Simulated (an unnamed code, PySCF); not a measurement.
# Timings for CH3B: PBE, CCSDT(Q) and more

CH3B has 5 atoms, and is taken here with a charge of +1 and with spin multiplicity 2. A run at the CCSDT(Q)/cc-pVTZ level (102 basis functions) took 14 s in the unnamed code, on one NVIDIA H100 GPU and 2 threads of an AMD EPYC 7R13 (Zen 3).

Neighbour distances: B–C 1.37 Å, C–H 1.09 Å, B–H 1.18 Å. Single points, run with the unnamed code. Settings: unrestricted.

| Method | Basis | Energy (hartree) | Correlation energy (hartree) | Wall time | Hardware | Notes |
| --- | --- | --- | --- | --- | --- | --- |
| PBE | cc-pVTZ (102 functions) | −64.25454 | – | 2.4 s | 1 × NVIDIA H100 + 2 threads, AMD EPYC 7R13 (Zen 3) |  |
| r²SCAN | cc-pVTZ (102 functions) | −64.31848 | – | 2.1 s | 1 × NVIDIA H100 + 2 threads, AMD EPYC 7R13 (Zen 3) |  |
| HF | cc-pVTZ (102 functions) | −63.95956 | – | 0.40 s | 1 thread, AMD EPYC 7R13 (Zen 3) |  |
| B3LYP | cc-pVTZ (102 functions) | −64.37195 | – | 2.5 s | 1 × NVIDIA H100 + 2 threads, AMD EPYC 7R13 (Zen 3) |  |
| PBE0 | cc-pVTZ (102 functions) | −64.27162 | – | 1.6 s | 1 × NVIDIA H100 + 2 threads, AMD EPYC 7R13 (Zen 3) |  |
| ωB97M-V | cc-pVTZ (102 functions) | −64.32367 | – | 3.8 s | 1 × NVIDIA H100 + 2 threads, AMD EPYC 7R13 (Zen 3) |  |
| B2PLYP | cc-pVTZ (102 functions) | −64.29761 | – | 1.5 s | 1 × NVIDIA H100 + 2 threads, AMD EPYC 7R13 (Zen 3) | 2 frozen orbitals |
| RPA@PBE | cc-pVTZ (102 functions) | −64.34274 | −0.39884 | 2.1 s | 1 × NVIDIA H100 + 2 threads, AMD EPYC 7R13 (Zen 3) | 2 frozen orbitals |
| CCSD(T) | cc-pVTZ (102 functions) | −64.19818 | −0.23861 | 3.6 s | 1 × NVIDIA H100 + 2 threads, AMD EPYC 7R13 (Zen 3) | 2 frozen orbitals |
| CCSD(T) | def2-QZVPP (204 functions) | −64.21448 | −0.25017 | 13 s | 4 threads, Arm Neoverse V2 | 2 frozen orbitals |
| CCSDT(Q) | cc-pVTZ (102 functions) | −64.19919 | −0.23962 | 14 s | 1 × NVIDIA H100 + 2 threads, AMD EPYC 7R13 (Zen 3) | 2 frozen orbitals |

No ratio to PBE/cc-pVTZ is drawn for the higher levels, because of different hardware or settings or searches for a lower state. CCSDT(Q)/cc-pVTZ lies 1.01 millihartree below CCSD(T)/cc-pVTZ.

Another geometry was used too. Neighbour distances: B–C 1.46 Å, C–H 1.10 Å, B–H 1.19 Å. Single points, computed with PySCF 2.14.0 (with in-house routines). Settings: unrestricted. Each run used 1 thread of an Arm Neoverse V1.

| Method | Basis | Energy (hartree) | Correlation energy (hartree) | Notes |
| --- | --- | --- | --- | --- |
| HF | ma-def2-TZVP (88 functions) | −63.96453 | – | density fitting |
| M06-2X | def2-TZVP (80 functions) | −64.33513 | – | density fitting |
| MP2 | ma-def2-TZVP (88 functions) | −64.16178 | −0.19725 | 2 frozen orbitals |
| CCSD(T) | ma-def2-TZVP (88 functions) | −64.19831 | −0.23378 | 2 frozen orbitals |

No ratio to HF/ma-def2-TZVP is drawn for M06-2X/def2-TZVP, MP2/ma-def2-TZVP or CCSD(T)/ma-def2-TZVP, since the runs differ in settings. MP2/ma-def2-TZVP gives 84 % of the correlation energy of CCSD(T)/ma-def2-TZVP.

The CCSDT(Q)/cc-pVTZ run was launched with `dft run in.yaml --threads 2 --pin off --events-out ev --progress --plain --max-ram 16896MiB --backend cuda --devices 0, --max-vram 18GiB`.

Each time is the wall time of a single run on a shared host, where other jobs can slow it. Other jobs may have used the GPU too. The times of the unnamed code are those of a development build of December 2026. Unless noted, its times include a search for a lower state from other starts. Results belong to these settings; their convergence is not shown here.
